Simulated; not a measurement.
# How long does PBE0 take for C3H3F3OS?

C3H3F3OS (SMILES FC(F)(F)C1(S)CO1) has 11 atoms, and is taken here as neutral and with spin multiplicity 3, which need not be its ground state. A run at the PBE0/def2-SVPD level (203 basis functions) took 43 s, on 2 threads of an Intel Xeon at 2.5 GHz (Skylake/Cascade Lake). Every run below took under a minute.

Neighbour distances include: C–S 1.79 Å, C–F 1.33 Å, C–O 1.40 to 1.41 Å, C–C 1.46 to 1.52 Å. Single point, run with an electronic-structure code. Settings: def2-SVPD (203 functions); unrestricted. PBE0 took 43 s on 2 threads of an Intel Xeon at 2.5 GHz (Skylake/Cascade Lake). Result: energy −887.74020 hartree.

Another geometry was used too. Neighbour distances include: C–S 1.81 Å, C–F 1.34 Å, C–O 1.38 to 1.40 Å, C–C 1.47 to 1.52 Å. Single point, computed with an electronic-structure code. Settings: def2-SVP (131 functions); unrestricted; no search from other starts. r²SCAN-D4 took 11 s on 2 threads of an Intel Xeon at 2.5 GHz (Skylake/Cascade Lake). Result: energy −888.06992 hartree.

The PBE0/def2-SVPD run was launched with `dft run input.yaml --threads 2 --pin off --max-ram 5220MiB --events-out events.jsonl --progress --plain --runs-dir runs`.

Times are wall-clock times, each measured once on a host shared with other jobs, which makes it rough. The program was a development build of December 2026, and later builds may differ in speed. Unless noted, its times include a search for a lower state from other starts. The results hold for the settings shown, and need not be converged.
